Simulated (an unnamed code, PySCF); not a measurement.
# Timings for C6H5F2N: r²SCAN, CCSD(T) and more

C6H5F2N (SMILES Nc1c(F)cccc1F) has 14 atoms, and is taken here as neutral and with spin multiplicity 1. A run at the CCSD(T)/def2-SVP level (151 basis functions) took 53 s in the unnamed code, on 4 threads of an Arm Neoverse V1.

Neighbour distances include: C–F 1.34 Å, C–N 1.37 Å, C–C 1.38 to 1.40 Å, N–H 1.01 Å. Single points, computed with the unnamed code. Each one ran with 4 threads of an Arm Neoverse V1.
- MP2 (def2-TZVPP, 349 functions; 9 frozen orbitals): 13 s; energy −485.26533 hartree, correlation energy −1.63651 hartree
- CCSD(T) (def2-SVP, 151 functions; 9 frozen orbitals): 53 s; energy −484.45151 hartree, correlation energy −1.38943 hartree

No ratio is drawn from the two times, since the runs differ in settings.

Another geometry was used too. Neighbour distances include: C–F 1.36 Å, C–N 1.37 Å, C–C 1.38 to 1.40 Å, N–H 1.01 Å. NMR calculation, run with PySCF 2.14.0 (with in-house routines). Settings: pcSseg-1 (178 functions); density fitting; continuum solvent, chloroform; PBE0. Result: mean C shielding 53.0 ppm, mean H shielding 25.79 ppm, HOMO–LUMO gap 6.07 eV.

Neighbour distances include: C–F 1.36 Å, C–N 1.37 Å, C–C 1.38 to 1.40 Å, N–H 1.01 Å. Single point, run with the unnamed code. Settings: def2-SVP (151 functions); no search from other starts. r²SCAN-D4 took 2.2 s on 4 threads of an Arm Neoverse V1. Result: energy −485.47414 hartree.

The CCSD(T)/def2-SVP run was launched with `dft run input.yaml --threads 4 --pin off --max-ram 7830MiB --events-out events.jsonl --progress --plain --runs-dir runs`.

Times are wall-clock times, each measured once on a shared host, where other jobs can slow it. The times of the unnamed code are those of a development build of December 2026. Unless noted, its times include a search for a lower state from other starts. Results belong to these settings; their convergence is not shown here.
